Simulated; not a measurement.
# Timings for C3H7AlCl2: HF and r²SCAN

C3H7AlCl2 (SMILES C[C]1(C)[Cl+][AlH-]1[Cl]) has 13 atoms, and is taken here as neutral and with spin multiplicity 1. A run at the r²SCAN-D4/def2-SVP level (131 basis functions) took 3.3 s, on 2 threads of an Arm Neoverse V1. Every run below took under ten seconds.

Neighbour distances include: Al–Cl 2.03 to 2.22 Å, C–Cl 1.94 Å, Al–C 2.03 Å, C–C 1.51 Å. Single points, run with an electronic-structure code. Each run used 2 threads of an Arm Neoverse V1.
- r²SCAN-D4 (def2-SVP, 131 functions; no search from other starts): 3.3 s; energy −1280.82779 hartree, HOMO–LUMO gap 5.18 eV
- HF (STO-3G, 49 functions): 0.28 s; energy −1264.58870 hartree

No ratio is drawn from the two times, since the runs differ in settings.

The r²SCAN-D4/def2-SVP run was launched with `dft run input.yaml --threads 2 --pin off --max-ram 6090MiB --events-out events.jsonl --progress --plain --runs-dir runs`.

Times are wall-clock times, each measured once on a host shared with other jobs, which makes it rough. The times of the program are those of a development build of December 2026. Unless noted, its times include a search for a lower state from other starts. The results hold for the settings shown, and need not be converged.
